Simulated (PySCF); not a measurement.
C5H12BN at 2 levels of theory: results, times and hardware

C5H12BN has 19 atoms, and is taken here as neutral and with spin multiplicity 1. An NMR calculation at the PBE0/pcSseg-1 level (179 basis functions) needed 39 s in PySCF, on 1 thread of an Arm Neoverse N1. Every run below took under a minute.

Neighbour distances include: C–C 1.34 to 1.53 Å, B–N 1.39 Å, B–C 1.59 Å, N–H 1.01 Å. NMR calculations, run with PySCF 2.14.0 (with in-house routines). Settings: pcSseg-1 (179 functions); density fitting. Each one ran with 1 thread of an Arm Neoverse N1.

Method  Mean C shielding (ppm)  Mean H shielding (ppm)  HOMO–LUMO gap (eV)  Wall time
OLYP    111.3                   28.49                   4.80                51 s
PBE0    113.3                   28.46                   6.81                39 s

At the same numerical settings on the same kind of machine, PBE0 took about 0.76 times as long as OLYP. A ratio under one can come from fewer iterations or a quieter host.

Each time is the wall time of a single run on a shared host, where other jobs can slow it. Results belong to these settings; their convergence is not shown here.
